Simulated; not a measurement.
# The cost of calculations on CH5FO2Si

CH5FO2Si (SMILES CO.[H][O+]=[Si-]F) has 10 atoms, and is taken here as neutral and with spin multiplicity 1. A run at the r²SCAN-D4/def2-SVP level (99 basis functions) took 4.8 s, on 1 thread of an Intel Xeon at 2.5 GHz (Skylake/Cascade Lake). Every run below took under ten seconds.

Neighbour distances include: Si–F 1.67 Å, Si–O 1.61 Å, C–O 1.41 Å, O–H 0.96 Å. No bond of normal length joins CH4O and SiHOF, which come within 2.36 Å. Single points, computed with an electronic-structure code. Each run used 1 thread of an Intel Xeon at 2.5 GHz (Skylake/Cascade Lake).

| Method | Basis | Energy (hartree) | Wall time | Notes |
| --- | --- | --- | --- | --- |
| r²SCAN-D4 | def2-SVP (99 functions) | −580.47082 | 4.8 s | no search from other starts |
| HF | STO-3G (34 functions) | −571.62643 | 0.69 s |  |

No cost ratio is given, since the runs differ in settings.

The r²SCAN-D4/def2-SVP run was launched with `dft run input.yaml --threads 1 --pin off --max-ram 2610MiB --events-out events.jsonl --progress --plain --runs-dir runs`.

Times are wall-clock times, each measured once on a host shared with other jobs, which makes it rough. The times of the program are those of a development build of December 2026. Unless noted, its times include a search for a lower state from other starts. Results belong to these settings; their convergence is not shown here.
